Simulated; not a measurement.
How long does CCSD(T) take for AlBrF?

AlBrF has 3 atoms, and is taken here with a charge of +1 and with spin multiplicity 1. A run at the CCSD(T)/cc-pVTZ level (107 basis functions) needed 16 s, on 1 thread of an Intel Xeon Platinum 8488C (Sapphire Rapids). Every run below took under a minute.

Neighbour distances: Al–Br 2.27 Å, Al–F 1.65 Å. Single points, computed with an electronic-structure code. Settings: cc-pVTZ (107 functions). Each one ran with 1 thread of an Intel Xeon Platinum 8488C (Sapphire Rapids).

Method   Energy (hartree)  Correlation energy (hartree)  HOMO–LUMO gap (eV)  Wall time  Notes
PBE      −2915.68130       –                             1.82                5.7 s
SVWN5    −2911.07437       –                             1.76                4.5 s
r²SCAN   −2916.21417       –                             2.32                9.3 s
HF       −2913.66442       –                             9.41                4.5 s
B3LYP    −2916.34243       –                             3.24                6.6 s
PBE0     −2915.78617       –                             3.80                6.9 s
MP2      −2914.19224       −0.52782                      –                   4.2 s      15 frozen orbitals
CCSD(T)  −2914.22001       −0.55560                      –                   16 s       15 frozen orbitals

With matching settings and hardware, r²SCAN took about 1.6 times as long as PBE, PBE0 about 1.2 times and MP2 about 0.74 times. A ratio under one can come from fewer iterations or a quieter host. No ratio to PBE is drawn for CCSD(T), since the runs differ in settings. MP2 gives 95 % of the correlation energy of CCSD(T).

The CCSD(T) run was launched with:
    dft run input.yaml --threads 1 --pin off --max-ram 2610MiB --events-out events.jsonl --progress --plain --runs-dir runs

Times are wall-clock times, each measured once on a host shared with other jobs, which makes it rough. The program was a development build of December 2026, and later builds may differ in speed. Unless noted, its times include a search for a lower state from other starts. Results belong to these settings; their convergence is not shown here.
